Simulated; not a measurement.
# The cost of calculations on C4H9BO

C4H9BO (SMILES BC1(C)COC1) has 15 atoms, and is taken here as neutral and with spin multiplicity 1. A run at the r²SCAN-D4/def2-SVP level (129 basis functions) needed 3.0 s, on 2 threads of an Arm Neoverse V2. Every run below took under ten seconds.

Neighbour distances include: C–O 1.42 Å, C–C 1.53 to 1.55 Å, B–C 1.57 Å, C–H 1.09 Å. Single points, computed with an electronic-structure code. Hardware for each run: 2 threads of an Arm Neoverse V2.

| Method | Basis | Energy (hartree) | HOMO–LUMO gap (eV) | Wall time | Notes |
| --- | --- | --- | --- | --- | --- |
| r²SCAN-D4 | def2-SVP (129 functions) | −257.48806 | 3.52 | 3.0 s | no search from other starts |
| HF | STO-3G (39 functions) | −253.05044 | – | 0.22 s |  |

No cost ratio is given, since the runs differ in settings.

The r²SCAN-D4/def2-SVP run was launched with `dft run input.yaml --threads 2 --pin off --max-ram 5220MiB --events-out events.jsonl --progress --plain --runs-dir runs`.

Each time is the wall time of a single run on a shared host, where other jobs can slow it. The program was a development build of December 2026, and later builds may differ in speed. Unless noted, its times include a search for a lower state from other starts. The results hold for the settings shown, and need not be converged.
